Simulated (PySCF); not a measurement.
# C10H9N at 2 levels of theory: results, times and hardware

C10H9N (SMILES N#CC=CC12C=CC(C=C1)C2) has 20 atoms, and is taken here as neutral and with spin multiplicity 1. An NMR calculation at the PBE0/pcSseg-1 level (232 basis functions) finished in 1.9 min in PySCF, on 1 thread of an Intel Xeon at 2.5 GHz.

Neighbour distances: C–N 1.16 Å, C–C 1.33 to 1.55 Å, C–H 1.09 to 1.10 Å. NMR calculations, run with PySCF 2.14.0 (with in-house routines). Settings: density fitting.
- PBE0 (pcSseg-1, 232 functions; continuum solvent, methanol): 1.9 min on 1 thread of an Intel Xeon at 2.5 GHz; mean C shielding 60.7 ppm, mean H shielding 25.60 ppm, HOMO–LUMO gap 5.21 eV
- WP04 (pcSseg-2, 522 functions): 71 s on 2 threads of an AMD EPYC 9R45 (Zen 5); mean C shielding 47.8 ppm, mean H shielding 26.36 ppm, HOMO–LUMO gap 4.16 eV

No ratio is drawn from the two times, since the runs differ in hardware and settings.

Times are wall-clock times, each measured once on a host shared with other jobs, which makes it rough. The results hold for the settings shown, and need not be converged.
